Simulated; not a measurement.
# What r²SCAN and CCSD(T) cost for C4H6GeO2

C4H6GeO2 (SMILES Oc1c[c]([GeH3])co1) has 13 atoms, and is taken here as neutral and with spin multiplicity 1. A run at the CCSD(T)/def2-SVP level (146 basis functions) finished in 2.0 min, on 2 threads of an Intel Xeon at 2.5 GHz (Skylake/Cascade Lake). Every run below took under five minutes.

Neighbour distances include: Ge–C 1.94 Å, C–O 1.34 to 1.38 Å, C–C 1.38 to 1.45 Å, Ge–H 1.55 Å. Single points, run with an electronic-structure code. Each run used 2 threads of an Intel Xeon at 2.5 GHz (Skylake/Cascade Lake).

| Method | Basis | Energy (hartree) | Correlation energy (hartree) | Wall time | Notes |
| --- | --- | --- | --- | --- | --- |
| MP2 | def2-TZVPP (318 functions) | −2381.49380 | −1.36089 | 44 s | 15 frozen orbitals |
| CCSD(T) | def2-SVP (146 functions) | −2380.71132 | −1.19490 | 2.0 min | 15 frozen orbitals |

No ratio is drawn from the two times, since the runs differ in settings.

Another geometry was used too. Neighbour distances include: Ge–C 1.93 Å, C–O 1.34 to 1.36 Å, C–C 1.36 to 1.43 Å, Ge–H 1.49 Å. Single point, run with an electronic-structure code. Settings: def2-SVP (146 functions); no search from other starts. r²SCAN-D4 took 6.9 s on 2 threads of an Intel Xeon at 2.5 GHz (Skylake/Cascade Lake). Result: energy −2382.79113 hartree, HOMO–LUMO gap 4.82 eV.

The CCSD(T)/def2-SVP run was launched with `dft run input.yaml --threads 2 --pin off --max-ram 5220MiB --events-out events.jsonl --progress --plain --runs-dir runs`.

Times are wall-clock times, each measured once on a host shared with other jobs, which makes it rough. The program was a development build of December 2026, and later builds may differ in speed. Unless noted, its times include a search for a lower state from other starts. The results hold for the settings shown, and need not be converged.
